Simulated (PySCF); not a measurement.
What ωB97X-D and PBE0 cost for C5H8NO

C5H8NO (SMILES [NH3+]Cc1ccco1) has 15 atoms, and is taken here with a charge of +1 and with spin multiplicity 1. An NMR calculation at the PBE0/pcSseg-1 level (159 basis functions) finished in 20 s in PySCF, on 1 thread of an Arm Neoverse V1. Every run below took under a minute.

Neighbour distances include: C–O 1.34 to 1.36 Å, C–N 1.51 Å, C–C 1.36 to 1.49 Å, N–H 1.03 Å. NMR calculations, computed with PySCF 2.14.0 (with in-house routines). Settings: pcSseg-1 (159 functions); density fitting. Each run used 1 thread of an Arm Neoverse V1.

Method   Mean C shielding (ppm)  Mean H shielding (ppm)  HOMO–LUMO gap (eV)  Wall time  Notes
PBE0     68.1                    25.66                   5.95                20 s       also field gradients
ωB97X-D  67.3                    25.77                   9.58                23 s

No cost ratio is given, since the runs differ in settings.

Each time is the wall time of a single run on a shared host, where other jobs can slow it. Results belong to these settings; their convergence is not shown here.
